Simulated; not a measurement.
# AlNH6OF2 at 12 levels of theory: results, times and hardware

AlNH6OF2 has 11 atoms, and is taken here as neutral and with spin multiplicity 1. A run at the CCSD(T)/def2-TZVPP level (250 basis functions) finished in 32 s, on 8 threads of an Intel Xeon 6975P-C (Granite Rapids). Every run below took under a minute.

Neighbour distances include: Al–F 1.64 to 1.65 Å, Al–N 1.79 Å, O–H 0.96 to 0.98 Å, N–H 1.01 Å. No bond of normal length joins AlNH2F2, H2 and H2O, which come within 1.96 Å. The geometry need not be a minimum. Single points, run with an electronic-structure code. Hardware for each run: 8 threads of an Intel Xeon 6975P-C (Granite Rapids).

| Method | Basis | Energy (hartree) | Correlation energy (hartree) | HOMO–LUMO gap (eV) | Wall time | Notes |
| --- | --- | --- | --- | --- | --- | --- |
| LDA | def2-TZVPP (250 functions) | −572.69178 | – | – | 1.1 s |  |
| PBE-D4 | def2-TZVPP (250 functions) | −575.56799 | – | – | 1.3 s |  |
| B97M-V | def2-TZVPP (250 functions) | −575.87774 | – | – | 2.8 s |  |
| r²SCAN-D4 | def2-TZVPP (250 functions) | −575.87207 | – | – | 1.7 s |  |
| HF | STO-3G (35 functions) | −566.18096 | – | – | 0.10 s |  |
| B3LYP-D4 | def2-TZVPP (250 functions) | −576.08907 | – | – | 1.0 s |  |
| PBE0-D4 | def2-TZVPP (250 functions) | −575.59417 | – | 8.23 | 1.4 s |  |
| ωB97M-V | def2-TZVPP (250 functions) | −575.92557 | – | – | 2.2 s |  |
| PBE-QIDH | def2-TZVPP (250 functions) | −575.47082 | – | – | 2.0 s | 9 frozen orbitals |
| MP2 | def2-QZVPP (478 functions) | −575.15258 | −1.19048 | – | 8.0 s | 9 frozen orbitals |
| RPA@PBE | def2-TZVPP (250 functions) | −575.56632 | −1.69088 | – | 2.1 s | 9 frozen orbitals |
| CCSD(T) | def2-TZVPP (250 functions) | −575.08630 | −1.14891 | – | 32 s | 9 frozen orbitals |

With matching settings and hardware, PBE-QIDH/def2-TZVPP took about 1.6 times as long as PBE-D4/def2-TZVPP, RPA@PBE/def2-TZVPP about 1.7 times and CCSD(T)/def2-TZVPP about 25 times. No ratio to PBE-D4/def2-TZVPP is drawn for MP2/def2-QZVPP, since the runs differ in settings.

The CCSD(T)/def2-TZVPP run was launched with `dft run in.yaml --threads 8 --pin off --events-out ev --progress --plain --max-ram 19148MiB`.

Times are wall-clock times, each measured once on a host shared with other jobs, which makes it rough. The times of the program are those of a development build of December 2026. Unless noted, its times include a search for a lower state from other starts. The results hold for the settings shown, and need not be converged.
